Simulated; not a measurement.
# Si2NH7O at 2 levels of theory: results, times and hardware

Si2NH7O has 11 atoms, and is taken here as neutral and with spin multiplicity 1. A geometry optimisation at the B3LYP/6-31G* level (82 basis functions) finished in 5.5 min, on 1 thread of an Arm Neoverse N1.

Neighbour distances at the start include: Si–O 1.68 Å, Si–N 1.74 Å, Si–H 1.48 to 1.53 Å, O–H 0.99 Å. No bond of normal length joins SiNH3 and SiH4O, which come within 2.67 Å. Geometry optimisation, computed with an electronic-structure code. Settings: 6-31G* (82 functions). B3LYP took 5.5 min on 1 thread of an Arm Neoverse N1. Result: energy −713.17873 hartree, dipole 3.19 D.

Neighbour distances at the start include: Si–O 1.70 Å, Si–N 1.73 Å, Si–H 1.50 to 1.55 Å, O–H 0.99 Å. No bond of normal length joins SiNH3 and SiH4O, which come within 2.66 Å. Geometry optimisation, computed with an electronic-structure code. Settings: def2-SVP (99 functions). PBE-D4 took 28 s on 2 threads of an Intel Xeon Platinum 8488C (Sapphire Rapids). Result: energy −712.44170 hartree, dipole 2.72 D.

The B3LYP/6-31G* run was launched with `dft run input.yaml --threads 1 --pin off --max-ram 2048MiB --backend cpu --events-out ev --progress --plain --runs-dir out`.

Each time is the wall time of a single run on a shared host, where other jobs can slow it. The times of the program are those of a development build of December 2026. Unless noted, its times include a search for a lower state from other starts. The results hold for the settings shown, and need not be converged.
